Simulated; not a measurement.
# C4H4Sn at 2 levels of theory: results, times and hardware

C4H4Sn has 9 atoms, and is taken here as neutral and with spin multiplicity 1. A run at the r²SCAN-D4/def2-SVP level (102 basis functions) took 2.4 s, on 2 threads of an AMD EPYC 7R43 (Zen 3). Every run below took under ten seconds.

Neighbour distances: Sn–C 2.18 Å, C–C 1.31 to 1.48 Å, Sn–H 1.82 Å, C–H 1.07 to 1.08 Å. Single points, computed with an electronic-structure code. Hardware for each run: 2 threads of an AMD EPYC 7R43 (Zen 3).
- r²SCAN-D4 (def2-SVP, 102 functions; no search from other starts; core potential): 2.4 s; energy −368.84966 hartree, HOMO–LUMO gap 1.36 eV
- HF (STO-3G, 51 functions): 0.75 s; energy −6115.03697 hartree

No ratio is drawn from the two times, since the runs differ in settings.

The r²SCAN-D4/def2-SVP run was launched with `dft run input.yaml --threads 2 --pin off --max-ram 5220MiB --events-out events.jsonl --progress --plain --runs-dir runs`.

Each time is the wall time of a single run on a host shared with other jobs, which makes it rough. The times of the program are those of a development build of December 2026. Unless noted, its times include a search for a lower state from other starts. Results belong to these settings; their convergence is not shown here.
